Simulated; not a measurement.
C2H2Li at 2 levels of theory: results, times and hardware

C2H2Li (SMILES [Li][CH]=[CH]) has 5 atoms, and is taken here as neutral and with spin multiplicity 2. A run at the r²SCAN-D4/def2-SVP level (47 basis functions) finished in 2.2 s, on 1 thread of an Arm Neoverse V2. Every run below took under ten seconds.

Neighbour distances: C–C 1.26 Å, Li–C 2.01 Å, C–H 1.07 to 1.08 Å. Single points, run with an electronic-structure code. Settings: unrestricted. Each run used 1 thread of an Arm Neoverse V2.

Method     Basis                    Energy (hartree)  Wall time  Notes
r²SCAN-D4  def2-SVP (47 functions)  −84.69174         2.2 s      no search from other starts
HF         STO-3G (17 functions)    −83.15682         0.18 s

No cost ratio is given, since the runs differ in settings. ⟨S²⟩ of the unrestricted determinant reaches 1.38, against 0.75 for a pure spin state.

The r²SCAN-D4/def2-SVP run was launched with:
    dft run input.yaml --threads 1 --pin off --max-ram 2610MiB --events-out events.jsonl --progress --plain --runs-dir runs

Each time is the wall time of a single run on a host shared with other jobs, which makes it rough. The program was a development build of December 2026, and later builds may differ in speed. Unless noted, its times include a search for a lower state from other starts. The results hold for the settings shown, and need not be converged.
